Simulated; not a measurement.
# The cost of calculations on AlSi2H3Cl

AlSi2H3Cl (SMILES [SiH2]=[Si-][AlH][Cl]) has 7 atoms, and is taken here with a charge of −1 and with spin multiplicity 1. A run at the CCSD(T)/def2-SVPD level (123 basis functions) took 7.2 s, on 2 threads of an Intel Xeon Platinum 8259CL (Cascade Lake). Every run below took under ten seconds.

Neighbour distances include: Al–Cl 2.24 Å, Si–Si 2.21 Å, Al–Si 2.40 Å, Si–H 1.51 to 1.52 Å. Single points, run with an electronic-structure code. Each one ran with 2 threads of an Intel Xeon Platinum 8259CL (Cascade Lake).
- PBE0 (def2-TZVPD, 202 functions; also forces): 7.5 s; energy −1283.03739 hartree, HOMO–LUMO gap 3.80 eV
- MP2 (def2-TZVPPD, 246 functions; 20 frozen orbitals): 8.4 s; energy −1281.64560 hartree, correlation energy −0.52390 hartree
- CCSD(T) (def2-SVPD, 123 functions; 20 frozen orbitals): 7.2 s; energy −1281.18977 hartree, correlation energy −0.49815 hartree

No ratio to PBE0/def2-TZVPD is drawn for MP2/def2-TZVPPD or CCSD(T)/def2-SVPD, since the runs differ in settings.

Another geometry was used too. Neighbour distances include: Al–Cl 2.13 Å, Si–Si 2.17 Å, Al–Si 2.35 Å, Si–H 1.49 to 1.50 Å. Single point, computed with an electronic-structure code. Settings: def2-SVPD (123 functions); no search from other starts. r²SCAN-D4 took 2.0 s on 2 threads of an Intel Xeon Platinum 8259CL (Cascade Lake). Result: energy −1283.00374 hartree, HOMO–LUMO gap 2.65 eV.

The CCSD(T)/def2-SVPD run was launched with `dft run input.yaml --threads 2 --pin off --max-ram 4350MiB --events-out events.jsonl --progress --plain --runs-dir runs`.

Times are wall-clock times, each measured once on a shared host, where other jobs can slow it. The times of the program are those of a development build of December 2026. Unless noted, its times include a search for a lower state from other starts. Results belong to these settings; their convergence is not shown here.
